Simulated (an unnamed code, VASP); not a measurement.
# PdSb2N4: results and run times by method

The system is a crystal of composition PdSb2N4. A relaxation of cell and atoms at the r²SCAN+rVV10 level (7 atoms, 8×8×8 k mesh) finished in 74 s in the unnamed code, on 4 threads of an Arm Neoverse V1.

Starting cell: 7 atoms, space group I4/mmm, edges of 6.370 Å, angles of 144.2°, 144.2° and 51.6°, 12.58 Å³ per atom. Relaxation of cell and atoms, computed with the unnamed code. Settings: plane waves to 500 eV with PAW; an 8×8×8 k mesh; no spin polarisation. r²SCAN+rVV10 took 74 s on 4 threads of an Arm Neoverse V1. Result: relaxed volume 12.68 Å³/atom, no gap.

The cell is the same as at the start above. Single point with forces and stress, computed with VASP 6.6.1. Settings: plane waves to 520 eV with PAW (N, Pd, Sb); an 8×8×8 k mesh; no spin polarisation; PBEsol with 1 MPI rank on an Intel Xeon 6975P-C (Granite Rapids). Result: no gap, pressure −0.3 GPa, largest force 0.149 eV/Å.

A busy host probably lengthened the run of PBEsol.

The r²SCAN+rVV10 run was launched with `dft run input.yaml --threads 4 --pin off --max-ram 4608MiB --backend cpu --events-out ev --progress --plain --runs-dir out`.

Times are wall-clock times, each measured once on a shared host, where other jobs can slow it. The unnamed code was a development build of December 2026, and later builds may differ in speed. Results belong to these settings; their convergence is not shown here.
